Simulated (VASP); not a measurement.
# The cost of calculations on SiSb

The system is a crystal of composition SiSb. A run at the r²SCAN level (2 atoms, 6×6×6 k mesh) needed 66 s in VASP, with 1 MPI rank on an AMD EPYC 7R43 (Zen 3). Every run below took under five minutes.

Cell: 2 atoms, space group I4mm, edges of 3.903, 3.903 and 4.124 Å, angles of 61.8°, 61.8° and 90°, 23.34 Å³ per atom. Single points with forces and stress, computed with VASP 6.6.1. Settings: a 6×6×6 k mesh; no spin polarisation. Each one ran with 1 MPI rank on an AMD EPYC 7R43 (Zen 3).

| Method | Basis | Gap (eV) | Pressure (GPa) | Largest force (eV/Å) | Wall time |
| --- | --- | --- | --- | --- | --- |
| PBE | PAW (Sb, Si), 500 eV | none | 1.9 | 0.796 | 15 s |
| r²SCAN | PAW (Sb, Si), 550 eV | none | 0.9 | 0.663 | 66 s |

No cost ratio is given, since the runs differ in settings. The forces show that the atoms are well away from equilibrium. The time of r²SCAN includes a first step with PBE, which took 12 s.

Each step of the r²SCAN run was launched with `mpirun -np 1 vasp_std > vasp.out`.

Each time is the wall time of a single run on a host shared with other jobs, which makes it rough. The results hold for the settings shown, and need not be converged.
